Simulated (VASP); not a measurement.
CdO: results and run times by method

The system is a periodic cell of composition CdO. A run at the PBE0 level (4 atoms, 5×5×4 k mesh) finished in 39 min in VASP, with 4 MPI ranks on an Intel Xeon 6975P-C (Granite Rapids).

Cell: 4 atoms, edges of 3.399, 3.399 and 4.755 Å, angles of 90°, 13.73 Å³ per atom. Single point with forces, stress and bands on a path, run with VASP 6.6.1. Settings: plane waves to 520 eV with PAW (Cd, O); a 5×5×4 k mesh; no spin polarisation. PBE0 took 39 min with 4 MPI ranks on an Intel Xeon 6975P-C (Granite Rapids). Result: gap 1.47 eV, pressure −5.7 GPa.

The time of PBE0 includes a first step with PBE, which took 4.4 s. A busy host probably lengthened the run of PBE0.

Another cell: 4 atoms, edges of 3.348, 3.348 and 4.677 Å, angles of 90°, 13.11 Å³ per atom. Single point with forces and stress, computed with VASP 6.6.1. Settings: plane waves to 520 eV with PAW (Cd, O); an 8×8×6 k mesh; no spin polarisation. r²SCAN took 4.8 min with 1 MPI rank on an AMD EPYC 7R43 (Zen 3). Result: gap 0.02 eV, pressure 0.9 GPa.

The time of r²SCAN includes a first step with PBE, which took 51 s.

Each step of the PBE0 run was launched with:
    mpirun -np 4 vasp_std > vasp.out

Each time is the wall time of a single run on a shared host, where other jobs can slow it. Gaps are read on the k mesh, which can miss the band edges. Results belong to these settings; their convergence is not shown here.
